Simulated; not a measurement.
The cost of calculations on GaPHS

GaPHS has 4 atoms, and is taken here with a charge of +1 and with spin multiplicity 1. A run at the CCSDT(Q)/cc-pVDZ level (68 basis functions) took 99 s, on 1 thread of an Arm Neoverse V2. Every run below took under five minutes.

Neighbour distances: Ga–S 2.38 Å, Ga–P 2.72 Å, P–S 2.07 Å, P–H 1.42 Å. Single points, run with an electronic-structure code. Settings: cc-pVDZ (68 functions). Hardware for each run: 1 thread of an Arm Neoverse V2.

Method    Energy (hartree)  Correlation energy (hartree)  Wall time  Notes
PBE       −2664.09121       –                             12 s       unrestricted
B97M-V    −2664.14272       –                             55 s       unrestricted
r²SCAN    −2664.63008       –                             32 s       unrestricted; also forces
HF        −2661.82144       –                             10 s       unrestricted
B3LYP     −2664.78989       –                             6.5 s      unrestricted
PBE0      −2664.18040       –                             7.5 s      unrestricted; also forces
ωB97X-V   −2664.39568       –                             26 s       unrestricted
B2PLYP    −2664.02191       –                             16 s       24 frozen orbitals; unrestricted
MP2       −2662.12194       −0.30612                      1.2 s      19 frozen orbitals; unrestricted; no search from other starts
RPA@PBE   −2662.28236       −0.50494                      21 s       24 frozen orbitals; unrestricted
CCSD(T)   −2662.15587       −0.34005                      8.0 s      24 frozen orbitals; also forces
CCSDT(Q)  −2662.15866       −0.33722                      99 s       24 frozen orbitals; unrestricted

No ratio to PBE is drawn for the higher levels, because of different settings or searches for a lower state. ⟨S²⟩ of the unrestricted determinant reaches 0.49, against 0.00 for a pure spin state. The T1 diagnostic reaches 0.083, so coupled cluster is less dependable here than usual.

The CCSDT(Q) run was launched with:
    dft run in.yaml --threads 1 --pin off --events-out ev --progress --plain --max-ram 2393MiB

Each time is the wall time of a single run on a host shared with other jobs, which makes it rough. The times of the program are those of a development build of December 2026. Unless noted, its times include a search for a lower state from other starts. The results hold for the settings shown, and need not be converged.
